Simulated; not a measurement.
# How long does CCSD(T) take for CH2BFO2?

CH2BFO2 has 7 atoms, and is taken here as neutral and with spin multiplicity 1. A run at the CCSD(T)/def2-TZVPP level (183 basis functions) needed 73 s, on 2 threads of an Arm Neoverse V1. Every run below took under five minutes.

Neighbour distances include: B–F 1.31 Å, C–O 1.43 Å, B–O 1.38 Å, B–C 1.86 Å. Single points, computed with an electronic-structure code. Each one ran with 2 threads of an Arm Neoverse V1.

| Method | Basis | Energy (hartree) | Correlation energy (hartree) | HOMO–LUMO gap (eV) | Dipole (D) | Wall time | Notes |
| --- | --- | --- | --- | --- | --- | --- | --- |
| LDA | def2-TZVPP (183 functions) | −312.37781 | – | 8.11 | – | 1.1 s |  |
| revPBE-D4 | def2-TZVPP (183 functions) | −314.61414 | – | 8.04 | – | 1.9 s |  |
| B97M-V | def2-TZVPP (183 functions) | −314.63575 | – | 8.76 | – | 8.5 s |  |
| r²SCAN-D4 | def2-TZVPP (183 functions) | −314.55395 | – | 9.14 | 1.81 | 4.4 s | also forces |
| BHLYP-D4 | def2-TZVPP (183 functions) | −314.56638 | – | 12.59 | – | 2.5 s |  |
| HSE06-D4 | def2-TZVPP (183 functions) | −314.35982 | – | 9.73 | – | 2.9 s |  |
| PBE0-D4 | def2-TZVPP (183 functions) | −314.37403 | – | 10.50 | – | 2.5 s |  |
| B2PLYP | def2-TZVPP (183 functions) | −314.50175 | – | – | – | 4.6 s | 5 frozen orbitals |
| MP2 | def2-QZVPP (345 functions) | −314.19935 | −1.04094 | – | – | 16 s | 5 frozen orbitals |
| RPA@PBE | def2-TZVPP (183 functions) | −314.55451 | −1.46895 | – | – | 4.3 s | 5 frozen orbitals |
| CCSD(T) | def2-TZVPP (183 functions) | −314.15245 | −1.00845 | – | – | 73 s | 5 frozen orbitals |

With matching settings and hardware, B2PLYP/def2-TZVPP took about 4.1 times as long as LDA/def2-TZVPP, RPA@PBE/def2-TZVPP about 3.9 times and CCSD(T)/def2-TZVPP about 66 times. No ratio to LDA/def2-TZVPP is drawn for r²SCAN-D4/def2-TZVPP or MP2/def2-QZVPP, since the runs differ in settings.

Neighbour distances at the start include: B–F 1.32 Å, C–O 1.44 Å, B–O 1.39 Å, B–C 1.87 Å. Geometry optimisations, run with an electronic-structure code.

| Method | Basis | Energy (hartree) | Dipole (D) | Wall time | Hardware |
| --- | --- | --- | --- | --- | --- |
| r²SCAN-D4 | def2-SVP (80 functions) | −314.17476 | 1.90 | 21 s | 1 thread, Arm Neoverse V2 |
| PBE0-D4 | def2-TZVP (167 functions) | −314.37336 | 1.86 | 19 s | 2 threads, Arm Neoverse V1 |

No cost ratio is given, since the runs differ in hardware and settings.

The CCSD(T)/def2-TZVPP run was launched with `dft run in.yaml --threads 2 --pin off --events-out ev --progress --plain --max-ram 4352MiB`.

Times are wall-clock times, each measured once on a shared host, where other jobs can slow it. The times of the program are those of a development build of December 2026. Unless noted, its times include a search for a lower state from other starts. The results hold for the settings shown, and need not be converged.
